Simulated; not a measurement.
# MgLa4NiO8 at 2 levels of theory: results, times and hardware

The system is a crystal of composition MgLa4NiO8. A run at the r²SCAN level (14 atoms, 4×4×4 k mesh) finished in 7.1 min, on 1 thread of an Arm Neoverse N1. Every run below took under ten minutes.

Cell: 14 atoms, space group Cmmm, edges of 6.851, 6.851 and 5.536 Å, angles of 90°, 90° and 132.3°, 13.73 Å³ per atom. Single points with forces, stress, populations and field gradients, computed with an electronic-structure code. Settings: a 4×4×4 k mesh; spin-polarised. Each one ran with 1 thread of an Arm Neoverse N1.
- PBE+U (plane waves to 420 eV with PAW; U = 5 eV on Ni; also fields on a grid): 6.7 min; gap 1.38 eV, pressure 0.9 GPa, largest force 0.134 eV/Å, net moment 2.00 μB
- r²SCAN (plane waves to 500 eV with PAW): 7.1 min; gap 1.07 eV, pressure −2.2 GPa, largest force 0.157 eV/Å, net moment 2.00 μB

No cost ratio is given, since the runs differ in settings.

The r²SCAN run was launched with `dft run input.yaml --threads 1 --pin off --max-ram 3072MiB --backend cpu --events-out ev --progress --plain --runs-dir out`.

Each time is the wall time of a single run on a shared host, where other jobs can slow it. The program was a development build of December 2026, and later builds may differ in speed. With spin, its times can include a search for a lower state. Gaps are read on the k mesh, which can miss the band edges. The results hold for the settings shown, and need not be converged.
